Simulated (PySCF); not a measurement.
# Timings for Ge2SiNH8F: LC-ωPBE and PBE0

Ge2SiNH8F (SMILES [NH2][GeH]([GeH3])[SiH2]F) has 13 atoms, and is taken here as neutral and with spin multiplicity 1. An NMR calculation at the PBE0/pcSseg-1 level (180 basis functions) needed 22 s in PySCF, on 1 thread of an Arm Neoverse V2. Every run below took under a minute.

Neighbour distances include: Ge–Ge 2.43 Å, Ge–Si 2.34 Å, Ge–N 1.83 Å, Si–F 1.61 Å. NMR calculations, run with PySCF 2.14.0 (with in-house routines). Settings: pcSseg-1 (180 functions); density fitting. Each one ran with 1 thread of an Arm Neoverse V2.
- LC-ωPBE: 34 s; mean H shielding 28.62 ppm, HOMO–LUMO gap 10.96 eV
- PBE0 (also field gradients): 22 s; mean H shielding 28.43 ppm, HOMO–LUMO gap 6.18 eV

No cost ratio is given, since the runs differ in settings.

Times are wall-clock times, each measured once on a host shared with other jobs, which makes it rough. The results hold for the settings shown, and need not be converged.
